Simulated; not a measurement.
# B5H9: results and run times by method

B5H9 has 14 atoms, and is taken here as neutral and with spin multiplicity 1. A run at the CCSD(T)/def2-TZVPP level (281 basis functions) finished in 6.1 min, on 4 threads of an Arm Neoverse V2, building on an earlier run. Every run below took under ten minutes.

Neighbour distances: B–B 1.70 to 1.80 Å, B–H 1.20 to 1.36 Å. Single points, run with an electronic-structure code. Settings: no search from other starts; started from an earlier run. Each run used 4 threads of an Arm Neoverse V2.

| Method | Basis | Energy (hartree) | Correlation energy (hartree) | HOMO–LUMO gap (eV) | Wall time | Notes |
| --- | --- | --- | --- | --- | --- | --- |
| PBE-D4 | def2-TZVP (209 functions) | −129.48089 | – | 6.35 | 1.6 s |  |
| B97M-V | def2-TZVP (209 functions) | −129.76219 | – | 6.91 | 6.0 s |  |
| r²SCAN-D4 | def2-TZVP (209 functions) | −129.61116 | – | 6.85 | 3.0 s |  |
| HF | def2-TZVP (209 functions) | −128.62456 | – | 13.53 | 0.75 s |  |
| PBE0-D4 | def2-TZVP (209 functions) | −129.52345 | – | 8.38 | 2.3 s |  |
| MP2 | def2-TZVP (209 functions) | −129.22674 | −0.60218 | – | 1.4 s | 5 frozen orbitals |
| RPA@PBE | def2-TZVP (209 functions) | −129.64634 | −1.06198 | – | 3.4 s | 5 frozen orbitals |
| CCSD(T) | def2-TZVPP (281 functions) | −129.32827 | −0.70205 | – | 6.1 min | 5 frozen orbitals |

No ratio to PBE-D4/def2-TZVP is drawn for the higher levels, because of different settings or a start from an earlier run.

The CCSD(T)/def2-TZVPP run was launched with `dft run in.yaml --threads 4 --pin off --events-out ev --progress --plain --max-ram 4787MiB`.

Times are wall-clock times, each measured once on a shared host, where other jobs can slow it. The times of the program are those of a development build of December 2026. Results belong to these settings; their convergence is not shown here.
